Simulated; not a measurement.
# The cost of calculations on CuIn31As32

The system is a supercell of composition CuIn31As32. A run at the HSE06 level (64 atoms, 1×1×1 shifted k mesh) finished in 71 s, on one NVIDIA GB200 GPU and 8 threads of an Arm Neoverse V2. Every run below took under five minutes.

Cell: 64 atoms, edges of 12.175 Å, angles of 90°, 28.20 Å³ per atom. Single point with forces, populations and analysis of states, computed with an electronic-structure code. Settings: plane waves to 420 eV with PAW; a 1×1×1 shifted k mesh; no spin polarisation; symmetry off. HSE06 took 71 s on one NVIDIA GB200 GPU and 8 threads of an Arm Neoverse V2. Result: largest force 0.344 eV/Å.

At one k point in this cell, the results of HSE06 may be off.

Starting cell: 64 atoms, edges of 12.175 Å, angles of 90°, 28.20 Å³ per atom. Its atoms' positions may differ from those above. Relaxation of the atoms, computed with an electronic-structure code. Further output: populations. Settings: plane waves to 420 eV with PAW; a 1×1×1 shifted k mesh; no spin polarisation; symmetry off. PBEsol took 7.2 s on one NVIDIA GB200 GPU and 8 threads of an Arm Neoverse V2. Result: no gap.

The HSE06 run was launched with `dft run in.yaml --threads 8 --pin off --max-ram 118750MiB --runs-dir r --events-out ev --progress --plain --backend cuda --devices 0, --max-vram 170GiB`.

Each time is the wall time of a single run on a shared host, where other jobs can slow it. Other jobs may have used the GPU too. The program was a development build of December 2026, and later builds may differ in speed. The 1×1×1 mesh is coarse, and a denser one would cost more. The results hold for the settings shown, and need not be converged.
